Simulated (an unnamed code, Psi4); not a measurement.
# C2H2FS at 4 levels of theory: results, times and hardware

C2H2FS (SMILES C=C(F)[S]) has 6 atoms, and is taken here as neutral and with spin multiplicity 2. A run at the MP2/def2-TZVPP level (163 basis functions) took 46 s in the unnamed code, on 1 thread of an AMD EPYC (Zen 3).

Neighbour distances: C–S 1.67 Å, C–F 1.33 Å, C–C 1.38 Å, C–H 1.09 Å. Single points, computed with the unnamed code. Settings: unrestricted. Each one ran with 1 thread of an AMD EPYC (Zen 3).
- PBE0 (def2-TZVPD, 178 functions; also forces): 42 s; energy −575.15001 hartree, dipole 2.31 D
- MP2 (def2-TZVPP, 163 functions; 8 frozen orbitals): 46 s; energy −574.60642 hartree, correlation energy −0.69290 hartree
- CCSD(T) (def2-SVP, 70 functions; 8 frozen orbitals): 33 s; energy −574.15656 hartree, correlation energy −0.59519 hartree

No ratio to PBE0/def2-TZVPD is drawn for MP2/def2-TZVPP or CCSD(T)/def2-SVP, since the runs differ in settings. ⟨S²⟩ of the unrestricted determinant reaches 0.98, against 0.75 for a pure spin state.

Another geometry was used too. Neighbour distances: C–S 1.68 Å, C–F 1.40 Å, C–C 1.34 Å, C–H 1.07 to 1.08 Å. Single points, computed with Psi4 1.11. Settings: 6-311+G** (108 functions); unrestricted. Hardware for each run: 1 thread of an Intel Xeon Gold 6455B (Sapphire Rapids).
- M06-L: energy −575.41624 hartree, dipole 2.41 D
- PBE0 (also forces): energy −575.09516 hartree, dipole 1.45 D

The MP2/def2-TZVPP run was launched with `dft run input.yaml --threads 1 --pin off --max-ram 2610MiB --events-out events.jsonl --progress --plain --runs-dir runs`.

Times are wall-clock times, each measured once on a host shared with other jobs, which makes it rough. The unnamed code was a development build of December 2026, and later builds may differ in speed. Unless noted, its times include a search for a lower state from other starts. Results belong to these settings; their convergence is not shown here.
